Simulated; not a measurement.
# What PBE and CCSD(T) cost for CH3AlBCl

CH3AlBCl (SMILES Cl[B]1[CH2][AlH]1) has 7 atoms, and is taken here as neutral and with spin multiplicity 1. A run at the CCSD(T)/def2-TZVPP level (188 basis functions) took 36 s, on 2 threads of an Arm Neoverse V1. Every run below took under a minute.

Neighbour distances include: B–Cl 1.74 Å, Al–C 2.13 Å, Al–B 1.95 Å, B–C 1.46 Å. Single points, computed with an electronic-structure code. Settings: def2-TZVPP (188 functions). Hardware for each run: 2 threads of an Arm Neoverse V1.

| Method | Energy (hartree) | Correlation energy (hartree) | HOMO–LUMO gap (eV) | Wall time | Notes |
| --- | --- | --- | --- | --- | --- |
| PBE-D4 | −766.99485 | – | – | 2.2 s |  |
| r²SCAN-D4 | −767.31024 | – | – | 4.6 s |  |
| B3LYP-D4 | −767.45849 | – | – | 2.7 s |  |
| PBE0-D4 | −767.06133 | – | 5.30 | 3.0 s |  |
| ωB97M-V | −767.33456 | – | – | 9.5 s |  |
| CCSD(T) | −766.32084 | −0.60349 | – | 36 s | 12 frozen orbitals |

At the same numerical settings on the same kind of machine, r²SCAN-D4 took about 2.1 times as long as PBE-D4, ωB97M-V about 4.4 times and CCSD(T) about 16 times.

The CCSD(T) run was launched with `dft run in.yaml --threads 2 --pin off --events-out ev --progress --plain --max-ram 4352MiB`.

Each time is the wall time of a single run on a host shared with other jobs, which makes it rough. The program was a development build of December 2026, and later builds may differ in speed. Unless noted, its times include a search for a lower state from other starts. The results hold for the settings shown, and need not be converged.
